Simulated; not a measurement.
# AlSnH5S: results and run times by method

AlSnH5S has 8 atoms, and is taken here as neutral and with spin multiplicity 1. A run at the CCSD(T)/def2-TZVP level (154 basis functions) finished in 35 s, on 2 threads of an Arm Neoverse V1. Every run below took under a minute.

Neighbour distances include: Sn–S 2.70 Å, Al–Sn 3.09 Å, Al–S 2.36 Å, Sn–H 1.78 to 1.94 Å. Single points, run with an electronic-structure code. Settings: core potential. Hardware for each run: 2 threads of an Arm Neoverse V1.

| Method | Basis | Energy (hartree) | Correlation energy (hartree) | HOMO–LUMO gap (eV) | Dipole (D) | Wall time | Notes |
| --- | --- | --- | --- | --- | --- | --- | --- |
| PBE0 | def2-TZVPD (190 functions) | −857.73105 | – | 5.37 | 1.74 | 7.8 s | also forces |
| CCSD(T) | def2-TZVP (154 functions) | −856.40550 | −0.64280 | – | – | 35 s | 14 frozen orbitals |

No cost ratio is given, since the runs differ in settings.

The CCSD(T)/def2-TZVP run was launched with `dft run input.yaml --threads 2 --pin off --max-ram 4350MiB --events-out events.jsonl --progress --plain --runs-dir runs`.

Times are wall-clock times, each measured once on a shared host, where other jobs can slow it. The times of the program are those of a development build of December 2026. Unless noted, its times include a search for a lower state from other starts. Results belong to these settings; their convergence is not shown here.
